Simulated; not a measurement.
# The cost of calculations on Ga47SnN48

The system is a supercell of composition Ga47SnN48 with a charge of +1 per cell. A run at the HSE06 level (96 atoms, 1×1×1 shifted k mesh) needed 38 s, on one NVIDIA H100 GPU and 4 threads of an AMD EPYC 7R13 (Zen 3), building on an earlier run. Every run below took under a minute.

Cell: 96 atoms, edges of 11.150, 11.150 and 10.487 Å, angles of 90°, 90° and 120°, 11.76 Å³ per atom. Single points with forces, computed with an electronic-structure code. Settings: no spin polarisation. Each one ran with one NVIDIA H100 GPU and 4 threads of an AMD EPYC 7R13 (Zen 3).
- PBE (plane waves to 420 eV with PAW (an earlier set); 2×2×2 shifted mesh; started from an earlier run; also populations and analysis of states): 12 s; gap 2.52 eV, largest force 0.016 eV/Å
- r²SCAN (plane waves to 500 eV with PAW (an earlier set); 1×1×1 shifted mesh): 3.4 s; gap 3.44 eV, largest force 0.082 eV/Å
- HSE06 (plane waves to 420 eV with PAW (an earlier set); 1×1×1 shifted mesh; started from an earlier run; also populations and analysis of states): 38 s; gap 4.28 eV, largest force 0.258 eV/Å

No ratio to PBE is drawn for r²SCAN or HSE06, since the runs differ in settings.

Times are wall-clock times, each measured once on a host shared with other jobs, which makes it rough. Other jobs may have used the GPU too. The times of the program are those of a development build of December 2026. Gaps lie between the cell's highest filled and lowest empty level on the k mesh. Results belong to these settings; their convergence is not shown here.
